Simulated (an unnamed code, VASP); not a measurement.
# Timings for SnO2: PBE, G₀W₀@PBEsol and more

The system is a slab of composition SnO2. A run at the G₀W₀@PBEsol level (3 atoms, 6×6×1 k mesh) needed 50 min in VASP, with 1 MPI rank on an Intel Xeon.

Cell: 3 atoms, edges of 3.062, 3.062 and 28.886 Å, angles of 90°, 90° and 120°. Single points, run with VASP 6.6.1. Settings: no spin polarisation.

| Method | Basis | k mesh | Gap (eV) | Largest force (eV/Å) | Wall time | Hardware | Notes |
| --- | --- | --- | --- | --- | --- | --- | --- |
| PBE | PAW (O, Sn_d), 520 eV | 12×12×1 | 0.64 | 0.720 | 65 s | 1 MPI rank, Intel Xeon 6975P-C (Granite Rapids) | also forces, stress and fields on a grid |
| r²SCAN | PAW (O, Sn_d), 520 eV | 12×12×1 | 1.02 | 0.113 | 4.1 min | 1 MPI rank, Intel Xeon 6975P-C (Granite Rapids) | also forces, stress and fields on a grid |
| HSE06 | PAW (O, Sn_d), 520 eV | 6×6×1 | 1.94 | 0.275 | 40 min | 1 MPI rank, Intel Xeon Platinum 8259CL (Cascade Lake) | also forces and stress |
| G₀W₀@PBEsol | PAW (O_GW, Sn_d_GW), 500 eV | 6×6×1 | 3.07 | – | 50 min | 1 MPI rank, Intel Xeon | 100 bands; screening to 60 eV; PRECFOCK = Fast |

With matching settings and hardware, r²SCAN took about 3.8 times as long as PBE. No ratio to PBE is drawn for HSE06 or G₀W₀@PBEsol, since the runs differ in hardware and settings. From PBE to r²SCAN the gap goes from 0.64 to 1.02 eV. The 3.07 eV of G₀W₀@PBEsol is a quasiparticle gap; its starting point has 0.59 eV. The times of r²SCAN and HSE06 include a first step with PBE, which took 33 s and 39 s. Of the 50 min for G₀W₀@PBEsol, the GW step itself took 4.5 min.

Another structure of this composition, at the start: 3 atoms, edges of 3.102, 3.102 and 28.886 Å, angles of 90°, 90° and 120°. Relaxations of the atoms and part of the cell, run with the unnamed code. Further output: fields on a grid. Settings: a 12×12×1 k mesh; no spin polarisation. Hardware for each run: one NVIDIA H100 GPU and 1 thread of an AMD EPYC 7R13 (Zen 3).

| Method | Basis | Gap (eV) |
| --- | --- | --- |
| PBEsol | PAW, 420 eV | 0.69 |
| r²SCAN | PAW, 500 eV | 1.04 |

Starting cell: 3 atoms, edges of 3.062, 3.062 and 28.886 Å, angles of 90°, 90° and 120°. Relaxation of the atoms and part of the cell, run with the unnamed code. Further output: fields on a grid. Settings: plane waves to 420 eV with PAW; a 6×6×1 k mesh; no spin polarisation. HSE06 result: gap 1.95 eV.

Each step of the G₀W₀@PBEsol run was launched with `mpirun -np 1 vasp_std > vasp.out`.

Each time is the wall time of a single run on a shared host, where other jobs can slow it. The unnamed code was a development build of December 2026. Gaps lie between the cell's highest filled and lowest empty level on the k mesh. Results belong to these settings; their convergence is not shown here.
